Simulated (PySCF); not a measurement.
# The cost of calculations on C14H12FNOS

C14H12FNOS (SMILES FCC1(c2ccccc2)CC(c2cccs2)=NO1) has 30 atoms, and is taken here as neutral and with spin multiplicity 1. An NMR calculation at the B3LYP/pcSseg-1 level (373 basis functions) finished in 3.7 min in PySCF, on 1 thread of an Intel Xeon at 2.3 GHz.

Neighbour distances include: C–S 1.71 to 1.74 Å, C–F 1.37 Å, N–O 1.36 Å, C–O 1.45 Å. NMR calculations, run with PySCF 2.14.0 (with in-house routines). Settings: pcSseg-1 (373 functions); density fitting. Hardware for each run: 1 thread of an Intel Xeon at 2.3 GHz.

| Method | Mean C shielding (ppm) | Mean H shielding (ppm) | HOMO–LUMO gap (eV) | Wall time |
| --- | --- | --- | --- | --- |
| PBE | 59.7 | 25.17 | 3.03 | 5.1 min |
| B3LYP | 56.4 | 25.39 | 4.48 | 3.7 min |
| PBE0 | 62.4 | 25.19 | 4.86 | 3.9 min |

With matching settings and hardware, PBE0 took about 0.76 times as long as PBE. A ratio under one can come from fewer iterations or a quieter host.

Each time is the wall time of a single run on a host shared with other jobs, which makes it rough. Results belong to these settings; their convergence is not shown here.
